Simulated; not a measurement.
# Timings for MgB2H8: PBE and r²SCAN

The system is a periodic cell of composition MgB2H8. A run at the r²SCAN level (22 atoms, 5×5×5 k mesh) finished in 89 s, on 1 thread of an Arm Neoverse V2.

Cell: 22 atoms, space group F222, edges of 8.095, 7.752 and 7.538 Å, angles of 63.9°, 59.3° and 56.8°, 15.08 Å³ per atom. Single points with forces, stress, populations and field gradients, run with an electronic-structure code. Settings: a 5×5×5 k mesh; no spin polarisation. Each one ran with 1 thread of an Arm Neoverse V2.

| Method | Basis | Gap (eV) | Pressure (GPa) | Largest force (eV/Å) | Wall time |
| --- | --- | --- | --- | --- | --- |
| PBE | PAW, 420 eV | 6.61 | 0.9 | 0.176 | 44 s |
| r²SCAN | PAW, 500 eV | 7.42 | 0.2 | 0.037 | 89 s |

No cost ratio is given, since the runs differ in settings.

The r²SCAN run was launched with `dft run input.yaml --threads 1 --pin off --max-ram 2560MiB --backend cpu --events-out ev --progress --plain --runs-dir out`.

Each time is the wall time of a single run on a shared host, where other jobs can slow it. The program was a development build of December 2026, and later builds may differ in speed. Gaps are read on the k mesh, which can miss the band edges. Results belong to these settings; their convergence is not shown here.
